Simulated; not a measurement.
# Timings for SiH3TeF: PBE, CCSD(T) and more

SiH3TeF has 6 atoms, and is taken here as neutral and with spin multiplicity 1. A run at the CCSD(T)/def2-TZVPP level (165 basis functions) took 66 s, on 2 threads of an Arm Neoverse V1. Every run below took under five minutes.

Neighbour distances: Si–Te 2.81 Å, Si–F 1.64 Å, Te–H 1.66 Å, Si–H 1.55 Å. Single points, computed with an electronic-structure code. Settings: def2-TZVPP (165 functions); core potential. Each one ran with 2 threads of an Arm Neoverse V1.
- PBE-D4: 2.0 s; energy −658.96658 hartree
- r²SCAN-D4: 4.4 s; energy −659.24882 hartree
- B3LYP-D4: 2.9 s; energy −659.33820 hartree
- PBE0-D4: 2.6 s; energy −659.00821 hartree, HOMO–LUMO gap 4.58 eV
- ωB97M-V: 9.0 s; energy −659.13330 hartree
- CCSD(T) (10 frozen orbitals): 66 s; energy −658.03567 hartree, correlation energy −0.87076 hartree

With matching settings and hardware, r²SCAN-D4 took about 2.2 times as long as PBE-D4, ωB97M-V about 4.5 times and CCSD(T) about 33 times.

The CCSD(T) run was launched with `dft run in.yaml --threads 2 --pin off --events-out ev --progress --plain --max-ram 4352MiB`.

Each time is the wall time of a single run on a shared host, where other jobs can slow it. The times of the program are those of a development build of December 2026. Unless noted, its times include a search for a lower state from other starts. Results belong to these settings; their convergence is not shown here.
